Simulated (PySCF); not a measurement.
# CH9GeNSSi: results and run times by method

CH9GeNSSi (SMILES CS[SiH2][NH][GeH3]) has 14 atoms, and is taken here as neutral and with spin multiplicity 1. An NMR calculation at the CAM-B3LYP/6-311G** level (186 basis functions) took 51 s in PySCF, on 1 thread of an Arm Neoverse N1. Every run below took under a minute.

Neighbour distances include: Ge–N 1.81 Å, Si–S 2.14 Å, C–S 1.81 Å, Si–N 1.72 Å. NMR calculations with field gradients, computed with PySCF 2.14.0 (with in-house routines). Settings: density fitting. Hardware for each run: 1 thread of an Arm Neoverse N1.
- CAM-B3LYP (6-311G**, 186 functions): 51 s; mean C shielding 178.6 ppm, mean H shielding 28.85 ppm, HOMO–LUMO gap 8.78 eV
- mPW1PW91 (pcSseg-1, 168 functions; continuum solvent, dichloromethane): 34 s; mean C shielding 175.7 ppm, mean H shielding 28.42 ppm, HOMO–LUMO gap 6.84 eV

No ratio is drawn from the two times, since the runs differ in settings.

Each time is the wall time of a single run on a shared host, where other jobs can slow it. Results belong to these settings; their convergence is not shown here.
